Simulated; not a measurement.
How long does CCSD(T) take for C4H6ClNO?

C4H6ClNO (SMILES C=C(CCl)N=CO) has 13 atoms, and is taken here as neutral and with spin multiplicity 1. A run at the CCSD(T)/def2-SVP level (132 basis functions) finished in 57 s, on 2 threads of an Intel Xeon at 2.5 GHz (Skylake/Cascade Lake). Every run below took under a minute.

Neighbour distances include: C–Cl 1.80 Å, C–O 1.33 Å, C–N 1.26 to 1.39 Å, C–C 1.34 to 1.50 Å. Single points, run with an electronic-structure code. Each one ran with 2 threads of an Intel Xeon at 2.5 GHz (Skylake/Cascade Lake).

Method   Basis                       Energy (hartree)  Correlation energy (hartree)  Wall time  Notes
MP2      def2-TZVPP (312 functions)  −745.14691        −1.27291                      32 s       11 frozen orbitals
CCSD(T)  def2-SVP (132 functions)    −744.48891        −1.10319                      57 s       11 frozen orbitals

No ratio is drawn from the two times, since the runs differ in settings.

Another geometry was used too. Neighbour distances include: C–Cl 1.79 Å, C–O 1.34 Å, C–N 1.25 to 1.39 Å, C–C 1.34 to 1.50 Å. Single point, computed with an electronic-structure code. Settings: def2-SVP (132 functions); no search from other starts. r²SCAN-D4 took 3.9 s on 2 threads of an Intel Xeon at 2.5 GHz (Skylake/Cascade Lake). Result: energy −745.62924 hartree, HOMO–LUMO gap 4.37 eV.

The CCSD(T)/def2-SVP run was launched with:
    dft run input.yaml --threads 2 --pin off --max-ram 5220MiB --events-out events.jsonl --progress --plain --runs-dir runs

Each time is the wall time of a single run on a shared host, where other jobs can slow it. The times of the program are those of a development build of December 2026. Unless noted, its times include a search for a lower state from other starts. Results belong to these settings; their convergence is not shown here.
